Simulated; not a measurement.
# What PBE and CCSD(T) cost for C2H6FNSi

C2H6FNSi (SMILES CN1[SiH2]C1F) has 11 atoms, and is taken here as neutral and with spin multiplicity 1. A run at the CCSD(T)/def2-TZVPP level (250 basis functions) took 2.8 min, on 4 threads of an Arm Neoverse V1.

Neighbour distances include: Si–N 1.69 Å, Si–C 1.85 Å, C–F 1.39 Å, C–N 1.41 to 1.43 Å. Single points, run with an electronic-structure code. Each run used 4 threads of an Arm Neoverse V1.

| Method | Basis | Energy (hartree) | Correlation energy (hartree) | HOMO–LUMO gap (eV) | Dipole (D) | Wall time | Notes |
| --- | --- | --- | --- | --- | --- | --- | --- |
| PBE-D4 | def2-TZVPP (250 functions) | −523.56155 | – | 4.65 | 2.20 | 2.6 s | also forces |
| r²SCAN-D4 | def2-TZVPP (250 functions) | −523.82442 | – | 5.17 | 2.29 | 5.5 s | also forces |
| B3LYP-D4 | def2-TZVPP (250 functions) | −524.00772 | – | 6.31 | 2.37 | 4.6 s | also forces |
| PBE0-D4 | def2-TZVPP (250 functions) | −523.59951 | – | 6.77 | – | 2.9 s |  |
| ωB97X-V | def2-TZVPP (250 functions) | −523.85070 | – | 11.13 | – | 8.0 s |  |
| B2PLYP | def2-TZVPP (250 functions) | −523.67731 | – | – | – | 6.0 s | 9 frozen orbitals |
| MP2 | def2-QZVPP (478 functions) | −523.10583 | −0.98372 | – | – | 23 s | 9 frozen orbitals |
| CCSD(T) | def2-TZVPP (250 functions) | −523.08952 | −0.98742 | – | – | 2.8 min | 9 frozen orbitals |

On like hardware and at like settings, r²SCAN-D4/def2-TZVPP took about 2.1 times as long as PBE-D4/def2-TZVPP, and B3LYP-D4/def2-TZVPP about 1.7 times. No ratio to PBE-D4/def2-TZVPP is drawn for the other higher levels, since the runs differ in settings.

The CCSD(T)/def2-TZVPP run was launched with `dft run in.yaml --threads 4 --pin off --events-out ev --progress --plain --max-ram 10444MiB`.

Each time is the wall time of a single run on a host shared with other jobs, which makes it rough. The program was a development build of December 2026, and later builds may differ in speed. Unless noted, its times include a search for a lower state from other starts. Results belong to these settings; their convergence is not shown here.
